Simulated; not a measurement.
# Timings for Cd10H30Te10: PBE, HSE06 and more

Cd10H30Te10 has 50 atoms, and is taken here with a charge of +1 and with spin multiplicity 2. A run at the HSE06-D4/def2-TZVP level (1080 basis functions) finished in 41 s, on one NVIDIA H100 GPU and 11 threads of an AMD EPYC 7R13 (Zen 3), building on an earlier run. Every run below took under a minute.

Neighbour distances: Cd–Te 2.83 to 3.37 Å, Cd–Cd 3.56 to 3.59 Å, Te–H 1.68 to 1.72 Å, Cd–H 1.69 to 2.08 Å. Single points, run with an electronic-structure code. Settings: def2-TZVP (1080 functions); unrestricted; no search from other starts; density fitting; core potential. Each run used one NVIDIA H100 GPU and 11 threads of an AMD EPYC 7R13 (Zen 3).

| Method | Energy (hartree) | Wall time | Notes |
| --- | --- | --- | --- |
| PBE-D4 | −4375.68555 | 28 s | started from an earlier run |
| HSE06-D4 | −4375.73123 | 41 s | started from an earlier run |
| PBE0-D4 | −4375.76505 | 45 s |  |

No ratio to PBE-D4 is drawn for HSE06-D4 or PBE0-D4, because of different settings or a start from an earlier run.

The HSE06-D4 run was launched with `dft run in.yaml --threads 11 --pin off --events-out ev --progress --plain --max-ram 174080MiB --backend cuda --devices 0, --max-vram 75GiB`.

Times are wall-clock times, each measured once on a host shared with other jobs, which makes it rough. The program was a development build of December 2026, and later builds may differ in speed. The results hold for the settings shown, and need not be converged.
